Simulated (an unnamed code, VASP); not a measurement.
What r²SCAN cost for ZrTiO4

The system is a crystal of composition ZrTiO4. A relaxation of cell and atoms at the r²SCAN+rVV10 level (6 atoms, 6×6×6 k mesh) finished in 9.5 min in VASP, with 1 MPI rank on an Intel Xeon (Emerald Rapids).

Starting cell: 6 atoms, space group F-43m, edges of 4.355 Å, angles of 60°, 9.74 Å³ per atom. Relaxation of cell and atoms, run with VASP 6.6.1. Settings: plane waves to 660 eV with PAW (O, Ti_sv, Zr_sv); a 6×6×6 k mesh; no spin polarisation. r²SCAN+rVV10 took 9.5 min with 1 MPI rank on an Intel Xeon (Emerald Rapids). Result: relaxed volume 9.84 Å³/atom, no gap.

The time of r²SCAN+rVV10 includes a first relaxation with PBE, which took 1.8 min.

Starting cell: 6 atoms, space group F-43m, edges of 4.590 Å, angles of 60°, 11.40 Å³ per atom. Relaxation of cell and atoms, computed with the unnamed code. Settings: plane waves to 420 eV with PAW; a 6×6×6 k mesh; no spin polarisation; PBEsol. Result: relaxed volume 9.74 Å³/atom, no gap.

Each step of the r²SCAN+rVV10 run was launched with:
    mpirun -np 1 vasp_std > vasp.out

Times are wall-clock times, each measured once on a shared host, where other jobs can slow it. The results hold for the settings shown, and need not be converged.
